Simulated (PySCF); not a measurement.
# TbH2 at 2 levels of theory: results, times and hardware

TbH2 has 3 atoms, and is taken here with a charge of +2 and with spin multiplicity 1. A run at the ωB97X level (40 basis functions) took 1.2 s in PySCF, on 2 threads of an AMD EPYC 7R43 (Zen 3), building on an earlier run.

Neighbour distances: Tb–H 1.81 Å. Single points with forces, computed with PySCF 2.14.0. Settings: Tb lcecp-2-SVP with ECP53, H def2-SVP (40 functions); density fitting; 7 f electrons in the core, outside the multiplicity; started from an earlier run. Each one ran with 2 threads of an AMD EPYC 7R43 (Zen 3).

| Method | Energy (hartree) | HOMO–LUMO gap (eV) | Wall time |
| --- | --- | --- | --- |
| TPSS | −43.66024 | 3.11 | 1.5 s |
| ωB97X | −43.63976 | 9.80 | 1.2 s |

No cost ratio is given, because of a start from an earlier run.

The ωB97X run was launched with `OMP_NUM_THREADS=2 python run.py`.

Each time is the wall time of a single run on a shared host, where other jobs can slow it. The results hold for the settings shown, and need not be converged.
